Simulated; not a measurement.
# What PBE and r²SCAN cost for IrHgO3

The system is a crystal of composition IrHgO3. A run at the r²SCAN level (10 atoms, 12×12×4 k mesh) took 70 s, on 1 thread of an Arm Neoverse V1.

Cell: 10 atoms, space group P6_3/mmc, edges of 3.598, 3.598 and 12.325 Å, angles of 90°, 90° and 120°, 13.82 Å³ per atom. Single points with forces and stress, computed with an electronic-structure code. Settings: no spin polarisation. Each one ran with 1 thread of an Arm Neoverse V1.
- PBE (plane waves to 420 eV with PAW; 6×6×2 mesh): 7.8 s; no gap, pressure 0.1 GPa, largest force 0.135 eV/Å
- r²SCAN (plane waves to 500 eV with PAW; 12×12×4 mesh): 70 s; no gap, pressure −5.4 GPa, largest force 0.072 eV/Å

No ratio is drawn from the two times, since the runs differ in settings.

The r²SCAN run was launched with `dft run input.yaml --threads 1 --pin off --max-ram 2560MiB --backend cpu --events-out ev --progress --plain --runs-dir out`.

Times are wall-clock times, each measured once on a shared host, where other jobs can slow it. The times of the program are those of a development build of December 2026. Results belong to these settings; their convergence is not shown here.
